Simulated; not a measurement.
# The cost of calculations on CHCl3Cr

CHCl3Cr has 6 atoms, and is taken here with a charge of +1 and with spin multiplicity 2. A run at the PBE0-D4/def2-TZVP level (193 basis functions) took 21 s, on 4 threads of an Arm Neoverse V2, building on an earlier run. Every run below took under a minute.

Neighbour distances: Cr–Cl 2.12 Å, Cr–C 1.57 Å, C–H 1.10 Å. Single points, run with an electronic-structure code. Settings: def2-TZVP (193 functions); unrestricted; no search from other starts; started from an earlier run. Hardware for each run: 4 threads of an Arm Neoverse V2.

| Method | Energy (hartree) | Wall time |
| --- | --- | --- |
| PBE-D4 | −2462.73899 | 13 s |
| r²SCAN-D4 | −2463.40683 | 33 s |
| PBE0-D4 | −2462.77314 | 21 s |

No ratio to PBE-D4 is drawn for r²SCAN-D4 or PBE0-D4, because of a start from an earlier run.

The PBE0-D4 run was launched with `dft run in.yaml --threads 4 --pin off --events-out ev --progress --plain --max-ram 3916MiB`.

Times are wall-clock times, each measured once on a shared host, where other jobs can slow it. The times of the program are those of a development build of December 2026. Results belong to these settings; their convergence is not shown here.
